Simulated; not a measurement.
# Timings for Zn4H14S4: PBE and PBE0

Zn4H14S4 has 22 atoms, and is taken here as neutral and with spin multiplicity 3, which need not be its ground state. A run at the PBE0-D4/def2-TZVP level (424 basis functions) needed 5.5 s, on one NVIDIA H100 GPU and 2 threads of an AMD EPYC 7R13 (Zen 3). Every run below took under ten seconds.

Neighbour distances: Zn–S 2.49 to 2.50 Å, Zn–H 1.57 to 1.60 Å, S–H 1.36 to 1.37 Å. No bond of normal length joins Zn3H7S and ZnH7S3, which come within 2.49 Å. Single points, computed with an electronic-structure code. Settings: def2-TZVP (424 functions); unrestricted; no search from other starts; density fitting. Each run used one NVIDIA H100 GPU and 2 threads of an AMD EPYC 7R13 (Zen 3).
- PBE-D4 (started from an earlier run): 5.5 s; energy −8716.84860 hartree
- PBE0-D4: 5.5 s; energy −8717.03637 hartree

No cost ratio is given, since the runs differ in settings.

The PBE0-D4 run was launched with `dft run in.yaml --threads 2 --pin off --events-out ev --progress --plain --max-ram 20480MiB --backend cuda --devices 0, --max-vram 18GiB`.

Times are wall-clock times, each measured once on a shared host, where other jobs can slow it. Other jobs may have used the GPU too. The times of the program are those of a development build of December 2026. Results belong to these settings; their convergence is not shown here.
